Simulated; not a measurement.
# BC34H36 at 2 levels of theory: results, times and hardware

The system is a periodic cell of composition BC34H36. A run at the HSE06 level (71 atoms, 1×1×1 k mesh) needed 4.9 min, on one NVIDIA H100 GPU and 2 threads of an AMD EPYC 7R13 (Zen 3). Every run below took under ten minutes.

Cell: 71 atoms, edges of 19.400 Å, angles of 90°. Single point with forces, populations and analysis of states, run with an electronic-structure code. Settings: plane waves to 420 eV with PAW; a 1×1×1 k mesh; spin-polarised. HSE06 took 4.9 min on one NVIDIA H100 GPU and 2 threads of an AMD EPYC 7R13 (Zen 3). Result: gap 1.71 eV, largest force 0.645 eV/Å, net moment 1.00 μB.

The forces show that the atoms are well away from equilibrium.

Starting cell: 71 atoms, edges of 19.400 Å, angles of 90°. Its atoms' positions may differ from those above. Relaxation of the atoms, run with an electronic-structure code. Further output: populations. Settings: plane waves to 420 eV with PAW; a 1×1×1 k mesh; spin-polarised. PBEsol took 58 s on one NVIDIA H100 GPU and 2 threads of an AMD EPYC 7R13 (Zen 3). Result: gap 0.53 eV, net moment 1.00 μB.

The HSE06 run was launched with `dft run in.yaml --threads 2 --pin off --max-ram 30400MiB --runs-dir r --events-out ev --progress --plain --backend cuda --devices 0, --max-vram 18GiB`.

Each time is the wall time of a single run on a host shared with other jobs, which makes it rough. Other jobs may have used the GPU too. The program was a development build of December 2026, and later builds may differ in speed. With spin, its times can include a search for a lower state. Gaps lie between the cell's highest filled and lowest empty level on the k mesh. The results hold for the settings shown, and need not be converged.
